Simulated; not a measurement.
The cost of calculations on B32As31F

The system is a supercell of composition B32As31F. A run at the HSE06 level (64 atoms, 1×1×1 shifted k mesh) needed 16 s, on one NVIDIA GB200 GPU and 8 threads of an Arm Neoverse V2. Every run below took under a minute.

Cell: 64 atoms, edges of 9.536 Å, angles of 90°, 13.55 Å³ per atom. Single point with forces, populations and analysis of states, run with an electronic-structure code. Settings: plane waves to 420 eV with PAW; a 1×1×1 shifted k mesh; no spin polarisation; symmetry off. HSE06 took 16 s on one NVIDIA GB200 GPU and 8 threads of an Arm Neoverse V2. Result: gap 1.65 eV, largest force 0.387 eV/Å.

At one k point in this cell, the results of HSE06 may be off.

Starting cell: 64 atoms, edges of 9.536 Å, angles of 90°, 13.55 Å³ per atom. Its atoms' positions may differ from those above. Relaxation of the atoms, run with an electronic-structure code. Further output: populations. Settings: plane waves to 420 eV with PAW; a 1×1×1 shifted k mesh; no spin polarisation; symmetry off. PBEsol took 5.3 s on one NVIDIA GB200 GPU and 8 threads of an Arm Neoverse V2. Result: gap 1.27 eV.

The HSE06 run was launched with:
    dft run in.yaml --threads 8 --pin off --max-ram 118750MiB --runs-dir r --events-out ev --progress --plain --backend cuda --devices 0, --max-vram 170GiB

Each time is the wall time of a single run on a shared host, where other jobs can slow it. Other jobs may have used the GPU too. The program was a development build of December 2026, and later builds may differ in speed. Gaps lie between the cell's highest filled and lowest empty level on the k mesh. The results hold for the settings shown, and need not be converged.
